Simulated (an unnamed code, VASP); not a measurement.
# How long does B3LYP take for NbRu?

The system is a crystal of composition NbRu. A relaxation of cell and atoms at the B3LYP level (2 atoms, 5×5×4 k mesh) finished in 68 s in the unnamed code, on one NVIDIA H100 GPU and 2 threads of an AMD EPYC 7R13 (Zen 3).

Starting cell: 2 atoms, space group P4/mmm, edges of 3.000, 3.000 and 3.380 Å, angles of 90°, 15.21 Å³ per atom. Relaxations of cell and atoms, run with the unnamed code. Settings: no spin polarisation.

| Method | Basis | k mesh | Relaxed volume (Å³/atom) | Gap (eV) | Wall time | Hardware |
| --- | --- | --- | --- | --- | --- | --- |
| PBE | PAW, 420 eV | 6×6×6 | 15.99 | none | 6.6 s | 1 thread, Intel Xeon Platinum 8488C (Sapphire Rapids) |
| r²SCAN | PAW, 500 eV | 6×6×6 | 15.77 | none | 8.6 s | 1 thread, AMD EPYC 9R45 (Zen 5) |
| HF | PAW, 420 eV | 5×5×4 | 16.33 | none | 1.8 min | 1 × NVIDIA H100 + 2 threads, AMD EPYC 7R13 (Zen 3) |
| B3LYP | PAW, 420 eV | 5×5×4 | 16.08 | none | 68 s | 1 × NVIDIA H100 + 2 threads, AMD EPYC 7R13 (Zen 3) |
| HSE06 | PAW, 420 eV | 5×5×4 | 15.50 | none | 37 s | 1 × NVIDIA H100 + 2 threads, AMD EPYC 7R13 (Zen 3) |
| PBE0 | PAW, 420 eV | 5×5×4 | 15.50 | none | 53 s | 1 × NVIDIA H100 + 2 threads, AMD EPYC 7R13 (Zen 3) |

No ratio to PBE is drawn for the higher levels, since the runs differ in hardware and settings.

The starting cell is the same as at the start above. Relaxations of cell and atoms, computed with VASP 6.6.1. Settings: no spin polarisation.

| Method | Basis | k mesh | Relaxed volume (Å³/atom) | Gap (eV) |
| --- | --- | --- | --- | --- |
| PBE | PAW (Nb_sv, Ru_pv), 600 eV | 6×6×6 | 15.95 | none |
| r²SCAN | PAW (Nb_sv, Ru_pv), 550 eV | 7×7×7 | 15.79 | none |
| HSE06 | PAW (Nb_sv, Ru_pv), 500 eV | 5×5×4 | 15.49 | none |

r²SCAN and HSE06 include a first relaxation with PBE.

Each step of the HSE06 (VASP) run was launched with `mpirun -np 1 vasp_std > vasp.out`.

Each time is the wall time of a single run on a host shared with other jobs, which makes it rough. Other jobs may have used the GPU too. The unnamed code was a development build of December 2026, and later builds may differ in speed. The 5×5×4 mesh is coarse, and a denser one would cost more. Results belong to these settings; their convergence is not shown here.
